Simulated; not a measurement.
# How long does r²SCAN take for LiMn4O8?

The system is a crystal of composition LiMn4O8. A run at the r²SCAN level (13 atoms, 4×4×4 k mesh) needed 43 s, on 2 threads of an Intel Xeon Platinum 8581C (Emerald Rapids). Every run below took under five minutes.

Cell: 13 atoms, space group C2/m, edges of 9.725, 9.725 and 4.862 Å, angles of 34.8°, 10.31 Å³ per atom. Single point with forces, stress and populations, run with an electronic-structure code. Settings: plane waves to 420 eV with PAW; a 4×4×8 k mesh; spin-polarised. PBE-D3(BJ)+U (U = 3.9 eV on Mn) took 2.0 min on 2 threads of an Intel Xeon at 2.5 GHz (Skylake/Cascade Lake). Result: no gap, pressure 7.6 GPa, largest force 1.141 eV/Å, net moment 13.00 μB.

The forces show that the atoms are well away from equilibrium.

Another cell: 13 atoms, space group C2/m, edges of 5.941, 5.941 and 6.043 Å, angles of 119.8°, 119.8° and 58.7°, 11.51 Å³ per atom. Single point with forces, stress and populations, run with an electronic-structure code. Settings: plane waves to 500 eV with PAW; a 4×4×4 k mesh; spin-polarised. r²SCAN took 43 s on 2 threads of an Intel Xeon Platinum 8581C (Emerald Rapids). Result: gap 0.38 eV, pressure −10.2 GPa, largest force 0.766 eV/Å, net moment 13.00 μB.

The forces show that the atoms are well away from equilibrium.

The r²SCAN run was launched with `dft run input.yaml --threads 2 --pin off --max-ram 5120MiB --backend cpu --events-out ev --progress --plain --runs-dir out`.

Times are wall-clock times, each measured once on a shared host, where other jobs can slow it. The times of the program are those of a development build of December 2026. Gaps are read on the k mesh, which can miss the band edges. Some runs may not have reached the lowest state. The results hold for the settings shown, and need not be converged.
